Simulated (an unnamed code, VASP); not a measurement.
# How long does r²SCAN take for LaNbO3?

The system is a crystal of composition LaNbO3. A run at the r²SCAN level (5 atoms, 8×8×8 k mesh) took 4.2 min in VASP, with 1 MPI rank on an AMD EPYC 7R13 (Zen 3).

Starting cell: 5 atoms, space group Pm-3m, edges of 4.074 Å, angles of 90°, 13.53 Å³ per atom. Relaxation of cell and atoms, computed with the unnamed code. Settings: plane waves to 420 eV with PAW; a 10×10×10 k mesh; no spin polarisation; PBE. Result: relaxed volume 13.48 Å³/atom, no gap.

Another cell: 5 atoms, space group Pm-3m, edges of 4.025 Å, angles of 90°, 13.04 Å³ per atom. Single point, run with VASP 6.6.1. Settings: plane waves to 520 eV with PAW (La, Nb_sv, O); an 8×8×8 k mesh; no spin polarisation. r²SCAN took 4.2 min with 1 MPI rank on an AMD EPYC 7R13 (Zen 3). Result: no gap, pressure 3.9 GPa.

The time of r²SCAN includes a first step with PBE, which took 62 s. A busy host probably lengthened the run of r²SCAN.

Each step of the r²SCAN run was launched with `mpirun -np 1 vasp_std > vasp.out`.

Each time is the wall time of a single run on a host shared with other jobs, which makes it rough. The results hold for the settings shown, and need not be converged.
